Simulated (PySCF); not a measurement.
# What PBE0 and B3LYP cost for C7H10OSi

C7H10OSi (SMILES c1coc(C2CC[SiH2]2)c1) has 19 atoms, and is taken here as neutral and with spin multiplicity 1. An NMR calculation at the B3LYP/pcSseg-1 level (210 basis functions) needed 63 s in PySCF, on 1 thread of an Arm Neoverse N1. Every run below took under five minutes.

Neighbour distances include: Si–C 1.89 to 1.92 Å, C–O 1.35 to 1.36 Å, C–C 1.36 to 1.56 Å, Si–H 1.49 to 1.50 Å. NMR calculations, run with PySCF 2.14.0 (with in-house routines). Settings: pcSseg-1 (210 functions); density fitting. Each run used 1 thread of an Arm Neoverse N1.
- B3LYP: 63 s; mean C shielding 93.2 ppm, mean H shielding 27.46 ppm, HOMO–LUMO gap 5.87 eV
- PBE0 (continuum solvent, dimethylsulfoxide): 67 s; mean C shielding 99.4 ppm, mean H shielding 27.16 ppm, HOMO–LUMO gap 6.31 eV

No ratio is drawn from the two times, since the runs differ in settings.

Each time is the wall time of a single run on a shared host, where other jobs can slow it. The results hold for the settings shown, and need not be converged.
